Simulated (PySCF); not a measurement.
# What PBE0 and B3LYP cost for C3H7N2O

C3H7N2O (SMILES N=CC[N-]CO) has 13 atoms, and is taken here with a charge of −1 and with spin multiplicity 1. A run at the B3LYP-D3(BJ)/ma-def2-TZVP level (252 basis functions) finished in 46 s in PySCF, on 1 thread of an Intel Xeon at 2.5 GHz. Every run below took under a minute.

Neighbour distances include: C–O 1.44 Å, C–N 1.30 to 1.44 Å, C–C 1.47 Å, O–H 0.97 Å. NMR calculation, computed with PySCF 2.14.0 (with in-house routines). Settings: pcSseg-1 (137 functions); density fitting. PBE0 took 30 s on 1 thread of an Intel Xeon at 2.5 GHz. Result: mean C shielding 76.7 ppm, mean H shielding 26.53 ppm, HOMO–LUMO gap 5.29 eV.

The geometry is the same as above. Single point, run with PySCF 2.14.0 (with in-house routines). Settings: ma-def2-TZVP (252 functions); density fitting. B3LYP-D3(BJ) took 46 s on 1 thread of an Intel Xeon at 2.5 GHz. Result: energy −303.34824 hartree, HOMO–LUMO gap 3.09 eV.

The highest filled level lies above zero in at least one run, where the extra charge is then held only by the finite basis.

Times are wall-clock times, each measured once on a shared host, where other jobs can slow it. Results belong to these settings; their convergence is not shown here.
